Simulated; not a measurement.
# The cost of calculations on C4H10BN

C4H10BN (SMILES BN(C=C)CC) has 16 atoms, and is taken here as neutral and with spin multiplicity 1. A run at the CCSD(T)/def2-TZVPP level (326 basis functions) took 31 min, on 4 threads of an Arm Neoverse V1.

Neighbour distances include: C–N 1.40 to 1.46 Å, B–N 1.40 Å, C–C 1.33 to 1.52 Å, C–H 1.08 to 1.09 Å. Single points, run with an electronic-structure code. Settings: def2-TZVPP (326 functions). Hardware for each run: 4 threads of an Arm Neoverse V1.

| Method | Energy (hartree) | Correlation energy (hartree) | HOMO–LUMO gap (eV) | Dipole (D) | Wall time | Notes |
| --- | --- | --- | --- | --- | --- | --- |
| LDA | −235.90411 | – | 4.17 | – | 2.0 s |  |
| revPBE-D4 | −238.10100 | – | 4.24 | – | 3.4 s |  |
| B97M-V | −238.14406 | – | 4.63 | – | 15 s |  |
| r²SCAN-D4 | −237.99036 | – | 4.65 | 1.37 | 8.0 s | also forces |
| HSE06-D4 | −237.83339 | – | 5.40 | – | 5.5 s |  |
| PBE0-D4 | −237.84889 | – | 6.17 | – | 4.9 s |  |
| r²SCANh-D4 | −237.98158 | – | 5.37 | – | 8.5 s |  |
| B2PLYP | −237.91703 | – | – | – | 11 s | 6 frozen orbitals |
| MP2 | −237.51173 | −0.99076 | – | – | 38 s | 6 frozen orbitals |
| RPA@PBE | −238.12317 | −1.66136 | – | – | 11 s | 6 frozen orbitals |
| CCSD(T) | −237.61149 | −1.09052 | – | – | 31 min | 6 frozen orbitals |

On like hardware and at like settings, B2PLYP took about 5.1 times as long as LDA, RPA@PBE about 5.4 times and CCSD(T) about 900 times. No ratio to LDA is drawn for r²SCAN-D4 or MP2, since the runs differ in settings. MP2 gives 91 % of the correlation energy of CCSD(T).

The CCSD(T) run was launched with `dft run in.yaml --threads 4 --pin off --events-out ev --progress --plain --max-ram 11315MiB`.

Each time is the wall time of a single run on a shared host, where other jobs can slow it. The program was a development build of December 2026, and later builds may differ in speed. Unless noted, its times include a search for a lower state from other starts. The results hold for the settings shown, and need not be converged.
